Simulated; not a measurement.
The cost of calculations on C4H2F4

C4H2F4 (SMILES FC1=CC(F)C1(F)F) has 10 atoms, and is taken here as neutral and with spin multiplicity 1. A run at the CCSD(T)/def2-TZVPP level (276 basis functions) finished in 9.8 min, on 4 threads of an Arm Neoverse V2.

Neighbour distances: C–F 1.31 to 1.37 Å, C–C 1.33 to 1.56 Å, C–H 1.08 to 1.09 Å. Single points, computed with an electronic-structure code. Each run used 4 threads of an Arm Neoverse V2.

Method        Basis                         Energy (hartree)  Correlation energy (hartree)  HOMO–LUMO gap (eV)  Dipole (D)  Wall time  Notes
LDA           def2-TZVPP (276 functions)    −549.26014        –                             5.50                –           1.4 s
BLYP-D4       def2-TZVPP (276 functions)    −553.10018        –                             5.56                –           2.4 s
B97M-V        def2-TZVPP (276 functions)    −553.03278        –                             6.20                –           12 s
r²SCAN-D4     def2-TZVPP (276 functions)    −552.92220        –                             6.06                2.45        6.0 s      also forces
CAM-B3LYP-D4  def2-TZVPP (276 functions)    −553.00756        –                             10.46               –           4.4 s
HSE06-D4      def2-TZVPP (276 functions)    −552.59594        –                             7.14                –           4.0 s
PBE0-D4       def2-TZVPP (276 functions)    −552.62021        –                             7.94                –           3.8 s
PBE-QIDH      def2-TZVPP (276 functions)    −552.53578        –                             –                   –           8.0 s      8 frozen orbitals
MP2           ANO-RCC-VTZP (268 functions)  −552.59739        −1.61947                      –                   –           8.0 s      8 frozen orbitals; density fitting; also forces
RPA@PBE       def2-TZVPP (276 functions)    −552.89334        −2.43516                      –                   –           7.5 s      8 frozen orbitals
CCSD(T)       def2-TZVPP (276 functions)    −552.23701        −1.68170                      –                   –           9.8 min    8 frozen orbitals

With matching settings and hardware, PBE-QIDH/def2-TZVPP took about 5.5 times as long as LDA/def2-TZVPP, RPA@PBE/def2-TZVPP about 5.2 times and CCSD(T)/def2-TZVPP about 410 times. No ratio to LDA/def2-TZVPP is drawn for r²SCAN-D4/def2-TZVPP or MP2/ANO-RCC-VTZP, since the runs differ in settings.

The CCSD(T)/def2-TZVPP run was launched with:
    dft run in.yaml --threads 4 --pin off --events-out ev --progress --plain --max-ram 11315MiB

Each time is the wall time of a single run on a shared host, where other jobs can slow it. The times of the program are those of a development build of December 2026. Unless noted, its times include a search for a lower state from other starts. Results belong to these settings; their convergence is not shown here.
